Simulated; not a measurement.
# How long does r²SCAN take for C2H7BeSi?

C2H7BeSi has 11 atoms, and is taken here with a charge of +1 and with spin multiplicity 1. A run at the r²SCAN-D4/def2-SVP level (90 basis functions) finished in 1.6 s, on 2 threads of an Arm Neoverse V1.

Neighbour distances include: Si–C 1.83 Å, C–C 1.54 Å, Be–C 1.77 to 2.00 Å, Si–H 1.45 to 1.46 Å. Single points, computed with an electronic-structure code. Each one ran with 2 threads of an Arm Neoverse V1.
- r²SCAN-D4 (def2-SVP, 90 functions; no search from other starts): 1.6 s; energy −384.07165 hartree
- HF (STO-3G, 31 functions): 0.12 s; energy −378.68645 hartree

No ratio is drawn from the two times, since the runs differ in settings.

The r²SCAN-D4/def2-SVP run was launched with `dft run input.yaml --threads 2 --pin off --max-ram 4350MiB --events-out events.jsonl --progress --plain --runs-dir runs`.

Times are wall-clock times, each measured once on a host shared with other jobs, which makes it rough. The times of the program are those of a development build of December 2026. Unless noted, its times include a search for a lower state from other starts. Results belong to these settings; their convergence is not shown here.
